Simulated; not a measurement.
# What PBE and CCSD(T) cost for C2H6AlB

C2H6AlB has 10 atoms, and is taken here as neutral and with spin multiplicity 1. A run at the CCSD(T)/def2-TZVPP level (219 basis functions) finished in 24 s, on 2 threads of an AMD EPYC 9R45 (Zen 5).

Neighbour distances include: Al–C 1.95 to 2.42 Å, Al–B 2.08 Å, C–C 1.37 Å, B–C 1.54 Å. No bond of normal length joins C2H4AlB and H2, which come within 2.42 Å. Single points, computed with an electronic-structure code. Settings: def2-TZVPP (219 functions). Each run used 2 threads of an AMD EPYC 9R45 (Zen 5).
- PBE-D4: 1.1 s; energy −346.74230 hartree
- r²SCAN-D4: 1.9 s; energy −346.93492 hartree
- B3LYP-D4: 1.4 s; energy −347.07820 hartree
- PBE0-D4: 1.4 s; energy −346.78268 hartree, HOMO–LUMO gap 4.96 eV
- ωB97M-V: 3.9 s; energy −346.95261 hartree
- CCSD(T) (8 frozen orbitals): 24 s; energy −346.34530 hartree, correlation energy −0.58339 hartree

At the same numerical settings on the same kind of machine, r²SCAN-D4 took about 1.8 times as long as PBE-D4, ωB97M-V about 3.6 times and CCSD(T) about 22 times.

The CCSD(T) run was launched with `dft run in.yaml --threads 2 --pin off --events-out ev --progress --plain --max-ram 4352MiB`.

Each time is the wall time of a single run on a host shared with other jobs, which makes it rough. The times of the program are those of a development build of December 2026. Unless noted, its times include a search for a lower state from other starts. The results hold for the settings shown, and need not be converged.
